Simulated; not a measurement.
# Timings for C24H14O6S2: PBE, PBE0 and more

C24H14O6S2 (SMILES Sc1ccc(-c2ccc(-c3ccc(-c4ccc(-c5ccc(-c6ccc(S)o6)o5)o4)o3)o2)o1) has 46 atoms, and is taken here as neutral and with spin multiplicity 1. A run at the PBE0-D4/def2-TZVP level (1088 basis functions) finished in 6.0 s, on one NVIDIA H100 GPU and 2 threads of an AMD EPYC 7R13 (Zen 3), building on an earlier run. Every run below took under ten seconds.

Neighbour distances include: C–S 1.76 Å, C–O 1.36 to 1.38 Å, C–C 1.38 to 1.44 Å, S–H 1.36 Å. Single points, computed with an electronic-structure code. Settings: def2-TZVP (1088 functions); no search from other starts; density fitting; started from an earlier run. Each one ran with one NVIDIA H100 GPU and 2 threads of an AMD EPYC 7R13 (Zen 3).

| Method | Energy (hartree) | HOMO–LUMO gap (eV) | Wall time | Notes |
| --- | --- | --- | --- | --- |
| PBE-D4 | −2169.29023 | 1.68 | 9.0 s | also forces |
| r²SCAN-D4 | −2170.39847 | 1.79 | 8.0 s |  |
| PBE0-D4 | −2169.36923 | 2.97 | 6.0 s |  |

No ratio to PBE-D4 is drawn for r²SCAN-D4 or PBE0-D4, since the runs differ in settings.

The PBE0-D4 run was launched with `dft run in.yaml --threads 2 --pin off --events-out ev --progress --plain --max-ram 20480MiB --backend cuda --devices 0, --max-vram 18GiB`.

Times are wall-clock times, each measured once on a host shared with other jobs, which makes it rough. Other jobs may have used the GPU too. The program was a development build of December 2026, and later builds may differ in speed. Results belong to these settings; their convergence is not shown here.
